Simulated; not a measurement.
# How long does r²SCAN take for CH5F3Si2?

CH5F3Si2 (SMILES C[Si](F)(F)[SiH2]F) has 11 atoms, and is taken here as neutral and with spin multiplicity 1. A run at the r²SCAN-D4/def2-SVP level (117 basis functions) needed 1.2 s, on 2 threads of an Intel Xeon 6975P-C (Granite Rapids). Every run below took under ten seconds.

Neighbour distances include: Si–Si 2.29 Å, Si–F 1.61 Å, Si–C 1.89 Å, Si–H 1.46 Å. Single points, run with an electronic-structure code. Each one ran with 2 threads of an Intel Xeon 6975P-C (Granite Rapids).
- r²SCAN-D4 (def2-SVP, 117 functions; no search from other starts): 1.2 s; energy −919.15422 hartree, HOMO–LUMO gap 5.92 eV
- HF (STO-3G, 43 functions): 0.16 s; energy −905.72255 hartree

No cost ratio is given, since the runs differ in settings.

The r²SCAN-D4/def2-SVP run was launched with `dft run input.yaml --threads 2 --pin off --max-ram 4350MiB --events-out events.jsonl --progress --plain --runs-dir runs`.

Each time is the wall time of a single run on a shared host, where other jobs can slow it. The program was a development build of December 2026, and later builds may differ in speed. Unless noted, its times include a search for a lower state from other starts. Results belong to these settings; their convergence is not shown here.
